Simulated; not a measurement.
# Timings for BSi3: HF and r²SCAN

BSi3 (SMILES [Si]=B[Si]#[Si]) has 4 atoms, and is taken here as neutral and with spin multiplicity 2. A run at the r²SCAN-D4/def2-SVP level (68 basis functions) finished in 17 s, on 1 thread of an Intel Xeon Platinum 8375C (Ice Lake). Every run below took under a minute.

Neighbour distances: Si–Si 2.18 Å, B–Si 1.82 to 1.85 Å. Single points, run with an electronic-structure code. Settings: unrestricted. Each one ran with 1 thread of an Intel Xeon Platinum 8375C (Ice Lake).

| Method | Basis | Energy (hartree) | Wall time | Notes |
| --- | --- | --- | --- | --- |
| r²SCAN-D4 | def2-SVP (68 functions) | −892.72942 | 17 s | no search from other starts |
| HF | STO-3G (32 functions) | −880.88566 | 8.4 s |  |

No cost ratio is given, since the runs differ in settings. ⟨S²⟩ of the unrestricted determinant reaches 2.15, against 0.75 for a pure spin state.

The r²SCAN-D4/def2-SVP run was launched with `dft run input.yaml --threads 1 --pin off --max-ram 2610MiB --events-out events.jsonl --progress --plain --runs-dir runs`.

Each time is the wall time of a single run on a host shared with other jobs, which makes it rough. The times of the program are those of a development build of December 2026. Unless noted, its times include a search for a lower state from other starts. Results belong to these settings; their convergence is not shown here.
